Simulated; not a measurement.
# CH4OSi2: results and run times by method

CH4OSi2 has 8 atoms, and is taken here as neutral and with spin multiplicity 1. A run at the CCSD(T)/def2-TZVPP level (202 basis functions) needed 65 s, on 2 threads of an Arm Neoverse V2.

Neighbour distances: Si–O 1.61 to 1.66 Å, Si–C 1.66 Å, Si–H 1.48 Å, C–H 1.08 Å. Single points, run with an electronic-structure code. Settings: def2-TZVPP (202 functions). Hardware for each run: 2 threads of an Arm Neoverse V2.
- PBE-D4: 2.2 s; energy −694.28113 hartree
- r²SCAN-D4: 4.9 s; energy −694.59515 hartree
- B3LYP-D4: 3.0 s; energy −694.76649 hartree
- PBE0-D4: 3.3 s; energy −694.33123 hartree, HOMO–LUMO gap 3.27 eV
- ωB97M-V: 10 s; energy −694.62283 hartree
- CCSD(T) (12 frozen orbitals): 65 s; energy −693.61039 hartree, correlation energy −0.69755 hartree

At the same numerical settings on the same kind of machine, r²SCAN-D4 took about 2.2 times as long as PBE-D4, ωB97M-V about 4.5 times and CCSD(T) about 29 times.

The CCSD(T) run was launched with `dft run in.yaml --threads 2 --pin off --events-out ev --progress --plain --max-ram 4352MiB`.

Each time is the wall time of a single run on a host shared with other jobs, which makes it rough. The program was a development build of December 2026, and later builds may differ in speed. Unless noted, its times include a search for a lower state from other starts. Results belong to these settings; their convergence is not shown here.
